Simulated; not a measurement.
# How long does PBE-QIDH take for C2H8AlClSi?

C2H8AlClSi has 13 atoms, and is taken here with a charge of +1 and with spin multiplicity 2. A run at the PBE-QIDH/x2c-TZVPPall level (300 basis functions) finished in 23 s, on 4 threads of an Arm Neoverse V2. Every run below took under a minute.

Neighbour distances include: Al–Cl 2.46 Å, Al–Si 2.45 Å, C–Cl 1.85 Å, Si–C 1.89 Å. Single points, run with an electronic-structure code. Settings: unrestricted. Each one ran with 4 threads of an Arm Neoverse V2.

| Method | Basis | Energy (hartree) | Wall time | Notes |
| --- | --- | --- | --- | --- |
| revPBE | 6-31G (73 functions) | −1072.46314 | 2.1 s |  |
| r²SCAN50-D3(BJ)-ATM | cc-pVTZ (274 functions) | −1072.71945 | 24 s | also forces |
| PBE-QIDH | x2c-TZVPPall (300 functions) | −1074.59701 | 23 s | 17 frozen orbitals |

No ratio to revPBE/6-31G is drawn for r²SCAN50-D3(BJ)-ATM/cc-pVTZ or PBE-QIDH/x2c-TZVPPall, since the runs differ in settings.

The PBE-QIDH/x2c-TZVPPall run was launched with `dft run in.yaml --threads 4 --pin off --events-out ev --progress --plain --max-ram 10444MiB`.

Each time is the wall time of a single run on a host shared with other jobs, which makes it rough. The program was a development build of December 2026, and later builds may differ in speed. Unless noted, its times include a search for a lower state from other starts. Results belong to these settings; their convergence is not shown here.
